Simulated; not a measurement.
The cost of calculations on AgF2

AgF2 has 3 atoms, and is taken here with a charge of −1 and with spin multiplicity 1. A run at the CCSD(T)/def2-TZVPPD level (136 basis functions) needed 4.8 s, on 4 threads of an Arm Neoverse V2, building on an earlier run. Every run below took under ten seconds.

Neighbour distances: Ag–F 2.01 Å. Single points, run with an electronic-structure code. Settings: core potential; started from an earlier run. Each one ran with 4 threads of an Arm Neoverse V2.

Method     Basis                        Energy (hartree)  Correlation energy (hartree)  HOMO–LUMO gap (eV)  Wall time  Notes
LDA        def2-TZVPD (120 functions)   −345.36097        –                             3.97                0.40 s     no search from other starts
BLYP-D4    def2-TZVPD (120 functions)   −346.84756        –                             3.82                0.65 s     no search from other starts
B97M-V     def2-TZVPD (120 functions)   −346.79335        –                             4.02                2.0 s      no search from other starts
r²SCAN-D4  def2-TZVPD (120 functions)   −346.84677        –                             4.37                1.2 s      no search from other starts
HF         def2-TZVPD (120 functions)   −345.14619        –                             11.13               0.40 s     no search from other starts
HSE06-D4   def2-TZVPD (120 functions)   −346.66657        –                             5.14                0.85 s     no search from other starts
PBE0-D4    def2-TZVPD (120 functions)   −346.67597        –                             5.88                0.90 s
MP2        def2-TZVPD (120 functions)   −346.18330        −1.03710                      –                   0.60 s     2 frozen orbitals; no search from other starts
RPA@PBE    def2-TZVPD (120 functions)   −346.52708        −1.44017                      –                   1.3 s      2 frozen orbitals; no search from other starts
CCSD(T)    def2-TZVPPD (136 functions)  −346.37200        −1.22443                      –                   4.8 s      2 frozen orbitals; no search from other starts

No ratio to LDA/def2-TZVPD is drawn for the higher levels, because of different settings or a start from an earlier run.

The CCSD(T)/def2-TZVPPD run was launched with:
    dft run in.yaml --threads 4 --pin off --events-out ev --progress --plain --max-ram 3916MiB

Times are wall-clock times, each measured once on a host shared with other jobs, which makes it rough. The program was a development build of December 2026, and later builds may differ in speed. Unless noted, its times include a search for a lower state from other starts. The results hold for the settings shown, and need not be converged.
